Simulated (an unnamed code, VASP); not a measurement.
The cost of calculations on EuCd3

The system is a crystal of composition EuCd3. A run at the HSE06 level (4 atoms, 2×2×2 k mesh) finished in 21 min in VASP, with 1 MPI rank on an AMD EPYC (Zen 5).

Cell: 4 atoms, space group Fm-3m, edges of 5.832 Å, angles of 60°, 35.06 Å³ per atom. Single point with populations and fields on a grid, computed with VASP 6.6.1. Settings: plane waves to 520 eV with PAW (Cd, Eu); a 2×2×2 k mesh; spin-polarised. HSE06 took 21 min with 1 MPI rank on an AMD EPYC (Zen 5). Result: no gap, pressure −3.1 GPa, net moment 8.99 μB.

The time of HSE06 includes a first step with PBE, which took 75 s.

Another cell: 4 atoms, space group Fm-3m, edges of 5.177 Å, angles of 60°, 24.53 Å³ per atom. Single point with forces, stress, populations and analysis of states, computed with the unnamed code. Settings: plane waves to 420 eV with PAW; a 10×10×10 k mesh; spin-polarised; PBE. Result: no gap, pressure 1.1 GPa, net moment 7.01 μB.

Each step of the HSE06 run was launched with:
    mpirun -np 1 vasp_std > vasp.out

Times are wall-clock times, each measured once on a shared host, where other jobs can slow it. The unnamed code was a development build of December 2026. The 2×2×2 mesh is coarse, and a denser one would cost more. Results belong to these settings; their convergence is not shown here.
